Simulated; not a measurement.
# How long does RPA@PBE take for InSn6?

InSn6 has 7 atoms, and is taken here with a charge of +1 and with spin multiplicity 1. A run at the RPA@PBE/def2-SVP level (182 basis functions) took 24 s, on 4 threads of an Arm Neoverse N1, building on an earlier run. Every run below took under five minutes.

Neighbour distances: Sn–Sn 2.94 to 3.33 Å, In–Sn 3.32 to 3.33 Å. Single points, computed with an electronic-structure code. Each one ran with 4 threads of an Arm Neoverse N1.

| Method | Basis | Energy (hartree) | Correlation energy (hartree) | HOMO–LUMO gap (eV) | Wall time | Notes |
| --- | --- | --- | --- | --- | --- | --- |
| PBE-D4 | def2-SVP (182 functions) | −1476.03544 | – | 1.35 | 7.0 s | no search from other starts; core potential; started from an earlier run |
| r²SCAN-D4 | def2-TZVP (350 functions) | −1476.58688 | – | 1.52 | 34 s | no search from other starts; core potential; started from an earlier run |
| HF | STO-3G (189 functions) | −41462.64561 | – | 6.21 | 29 s | no search from other starts |
| PBE0-D4 | def2-SVP (182 functions) | −1476.05165 | – | 2.54 | 16 s | no search from other starts; core potential; started from an earlier run |
| B2PLYP | def2-mTZVP (252 functions) | −1474.19302 | – | – | 2.3 min | 28 frozen orbitals; core potential; also forces |
| MP2 | def2-SVP (182 functions) | −1470.02123 | −0.73147 | – | 18 s | 28 frozen orbitals; no search from other starts; core potential; started from an earlier run |
| RPA@PBE | def2-SVP (182 functions) | −1470.29918 | −1.09708 | – | 24 s | 28 frozen orbitals; no search from other starts; core potential; started from an earlier run |

No ratio to PBE-D4/def2-SVP is drawn for the higher levels, because of different settings or a start from an earlier run.

The RPA@PBE/def2-SVP run was launched with `dft run in.yaml --threads 4 --pin off --events-out ev --progress --plain --max-ram 4787MiB`.

Each time is the wall time of a single run on a host shared with other jobs, which makes it rough. The times of the program are those of a development build of December 2026. Unless noted, its times include a search for a lower state from other starts. Results belong to these settings; their convergence is not shown here.
